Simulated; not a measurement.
# The cost of calculations on CeCl3

CeCl3 has 4 atoms, and is taken here with a charge of +1 and with spin multiplicity 1. A run at the PBE0-D4/def2-TZVP level (204 basis functions) finished in 5.5 s, on 4 threads of an Arm Neoverse V2. Every run below took under a minute.

Neighbour distances: Ce–Cl 2.53 Å. Single points, computed with an electronic-structure code. Settings: def2-TZVP (204 functions); no search from other starts; core potential. Each run used 4 threads of an Arm Neoverse V2.
- PBE-D4 (started from an earlier run): 2.8 s; energy −1855.05602 hartree, HOMO–LUMO gap 1.36 eV
- B97M-V (started from an earlier run): 11 s; energy −1855.18409 hartree, HOMO–LUMO gap 1.84 eV
- PBE0-D4: 5.5 s; energy −1855.10670 hartree, HOMO–LUMO gap 3.45 eV

No ratio to PBE-D4 is drawn for B97M-V or PBE0-D4, because of different settings or a start from an earlier run.

The PBE0-D4 run was launched with `dft run in.yaml --threads 4 --pin off --events-out ev --progress --plain --max-ram 8704MiB`.

Each time is the wall time of a single run on a shared host, where other jobs can slow it. The times of the program are those of a development build of December 2026. The results hold for the settings shown, and need not be converged.
